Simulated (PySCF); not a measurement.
# How long does CAM-B3LYP take for HfNH6?

HfNH6 has 8 atoms, and is taken here with a charge of +1 and with spin multiplicity 1. A run at the CAM-B3LYP level (76 basis functions) took 6.2 s in PySCF, on 2 threads of an Intel Xeon Platinum 8259CL (Cascade Lake), building on an earlier run. Every run below took under ten seconds.

Neighbour distances: Hf–N 2.28 Å, Hf–H 1.81 Å, N–H 1.03 Å. Single points with forces, computed with PySCF 2.14.0. Settings: Hf def2-SVP with ECP60, H def2-SVP, N def2-SVP (76 functions); density fitting; started from an earlier run. Each run used 2 threads of an Intel Xeon Platinum 8259CL (Cascade Lake).

| Method | Energy (hartree) | HOMO–LUMO gap (eV) | Wall time |
| --- | --- | --- | --- |
| CAM-B3LYP | −105.95363 | 8.69 | 6.2 s |
| ωB97X | −106.02575 | 10.81 | 7.0 s |

No ratio is drawn from the two times, because of a start from an earlier run.

The CAM-B3LYP run was launched with `OMP_NUM_THREADS=2 python run.py`.

Each time is the wall time of a single run on a shared host, where other jobs can slow it. The results hold for the settings shown, and need not be converged.
